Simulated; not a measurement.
# How long does r²SCAN take for ThSiO4?

The system is a periodic cell of composition ThSiO4. A run at the r²SCAN level (24 atoms, 4×4×4 k mesh) needed 53 s, on 8 threads of an Arm Neoverse N1.

Cell: 24 atoms, space group P2_1/c, edges of 6.551, 7.023 and 8.140 Å, angles of 90°, 125.7° and 90°, 12.67 Å³ per atom. Single points with forces, stress and populations, computed with an electronic-structure code. Settings: a 4×4×4 k mesh; no spin polarisation. Each run used 8 threads of an Arm Neoverse N1.

| Method | Basis | Gap (eV) | Pressure (GPa) | Largest force (eV/Å) | Wall time | Notes |
| --- | --- | --- | --- | --- | --- | --- |
| LDA | PAW, 420 eV | 4.68 | −9.7 | 0.211 | 25 s |  |
| PBEsol | PAW, 420 eV | 4.69 | −5.2 | 0.080 | 26 s |  |
| r²SCAN | PAW, 500 eV | 5.31 | −3.9 | 0.447 | 53 s | also fields on a grid |

No ratio to LDA is drawn for r²SCAN, since the runs differ in settings.

The r²SCAN run was launched with `dft run input.yaml --threads 8 --pin off --max-ram 14336MiB --backend cpu --events-out ev --progress --plain --runs-dir out`.

Each time is the wall time of a single run on a shared host, where other jobs can slow it. The times of the program are those of a development build of December 2026. Gaps are read on the k mesh, which can miss the band edges. Results belong to these settings; their convergence is not shown here.
